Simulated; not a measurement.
# VCrO4 at 2 levels of theory: results, times and hardware

The system is a crystal of composition VCrO4. A run at the r²SCAN level (6 atoms, 6×6×6 k mesh) finished in 2.0 min, on 1 thread of an Arm Neoverse V2. Every run below took under five minutes.

Starting cell: 6 atoms, space group P31m, edges of 4.818, 4.818 and 5.904 Å, angles of 90°, 90° and 120°, 19.78 Å³ per atom. Relaxation of cell and atoms, computed with an electronic-structure code. Further output: populations. Settings: plane waves to 420 eV with PAW; a 6×6×4 k mesh; spin-polarised. PBE took 2.8 min on 1 thread of an Arm Neoverse V2. Result: relaxed volume 24.06 Å³/atom, gap 0.66 eV, net moment 3.00 μB.

Another cell: 6 atoms, space group P31m, edges of 5.846, 5.846 and 5.908 Å, angles of 90°, 90° and 120°, 29.14 Å³ per atom. Single point with forces, stress and populations, run with an electronic-structure code. Settings: plane waves to 500 eV with PAW; a 6×6×6 k mesh; spin-polarised. r²SCAN took 2.0 min on 1 thread of an Arm Neoverse V2. Result: gap 1.24 eV, pressure −1.2 GPa, largest force 0.622 eV/Å, net moment 3.00 μB.

The forces show that the atoms are well away from equilibrium.

The r²SCAN run was launched with `dft run input.yaml --threads 1 --pin off --max-ram 2560MiB --backend cpu --events-out ev --progress --plain --runs-dir out`.

Times are wall-clock times, each measured once on a host shared with other jobs, which makes it rough. The program was a development build of December 2026, and later builds may differ in speed. With spin, its times can include a search for a lower state. Gaps are read on the k mesh, which can miss the band edges. Some runs may not have reached the lowest state. Results belong to these settings; their convergence is not shown here.
